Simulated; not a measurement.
# What r²SCAN and CCSD(T) cost for CH3FGeO

CH3FGeO (SMILES [CH3][Ge](=[O])[F]) has 7 atoms, and is taken here as neutral and with spin multiplicity 1. A run at the CCSD(T)/def2-TZVP level (159 basis functions) took 47 s, on 2 threads of an Arm Neoverse V2. Every run below took under a minute.

Neighbour distances: Ge–F 1.77 Å, Ge–O 1.64 Å, Ge–C 1.93 Å, C–H 1.09 Å. Single points, computed with an electronic-structure code. Each run used 2 threads of an Arm Neoverse V2.
- PBE0 (def2-TZVPD, 198 functions; also forces): 4.5 s; energy −2291.61110 hartree, HOMO–LUMO gap 6.63 eV, dipole 4.97 D
- CCSD(T) (def2-TZVP, 159 functions; 12 frozen orbitals): 47 s; energy −2290.33237 hartree, correlation energy −0.95044 hartree

No cost ratio is given, since the runs differ in settings.

Another geometry was used too. Neighbour distances: Ge–F 1.77 Å, Ge–O 1.58 Å, Ge–C 1.98 Å, C–H 1.09 Å. Single point, run with an electronic-structure code. Settings: def2-SVP (89 functions); no search from other starts. r²SCAN-D4 took 1.2 s on 2 threads of an Arm Neoverse V2. Result: energy −2291.45433 hartree.

The CCSD(T)/def2-TZVP run was launched with `dft run input.yaml --threads 2 --pin off --max-ram 4350MiB --events-out events.jsonl --progress --plain --runs-dir runs`.

Each time is the wall time of a single run on a host shared with other jobs, which makes it rough. The program was a development build of December 2026, and later builds may differ in speed. Unless noted, its times include a search for a lower state from other starts. Results belong to these settings; their convergence is not shown here.
